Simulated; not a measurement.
# What PBE and MP2 cost for Sn16PH28

Sn16PH28 has 45 atoms, and is taken here as neutral and with spin multiplicity 2. A run at the MP2/def2-SVP level (574 basis functions) finished in 34 s, on one NVIDIA H100 GPU and 4 threads of an AMD EPYC 7R13 (Zen 3), building on an earlier run. Every run below took under a minute.

Neighbour distances: Sn–Sn 2.81 to 2.85 Å, Sn–P 2.56 to 2.57 Å, Sn–H 1.73 to 1.82 Å. Single points, run with an electronic-structure code. Settings: unrestricted; no search from other starts; core potential; started from an earlier run. Hardware for each run: one NVIDIA H100 GPU and 4 threads of an AMD EPYC 7R13 (Zen 3).

| Method | Basis | Energy (hartree) | Correlation energy (hartree) | Dipole (D) | Wall time | Notes |
| --- | --- | --- | --- | --- | --- | --- |
| PBE-D4 | def2-TZVP (1005 functions) | −3787.05147 | – | 0.89 | 21 s | density fitting; also forces |
| r²SCAN-D4 | def2-TZVP (1005 functions) | −3788.51007 | – | – | 18 s | density fitting |
| PBE0-D4 | def2-TZVP (1005 functions) | −3787.26233 | – | – | 44 s | density fitting |
| r²SCAN0-D4 | def2-TZVP (1005 functions) | −3788.07385 | – | – | 43 s | density fitting |
| MP2 | def2-SVP (574 functions) | −3772.51850 | −1.95896 | – | 34 s | 69 frozen orbitals |

No ratio to PBE-D4/def2-TZVP is drawn for the higher levels, since the runs differ in settings.

The MP2/def2-SVP run was launched with `dft run in.yaml --threads 4 --pin off --events-out ev --progress --plain --max-ram 66560MiB --backend cuda --devices 0, --max-vram 37GiB`.

Each time is the wall time of a single run on a host shared with other jobs, which makes it rough. Other jobs may have used the GPU too. The program was a development build of December 2026, and later builds may differ in speed. Results belong to these settings; their convergence is not shown here.
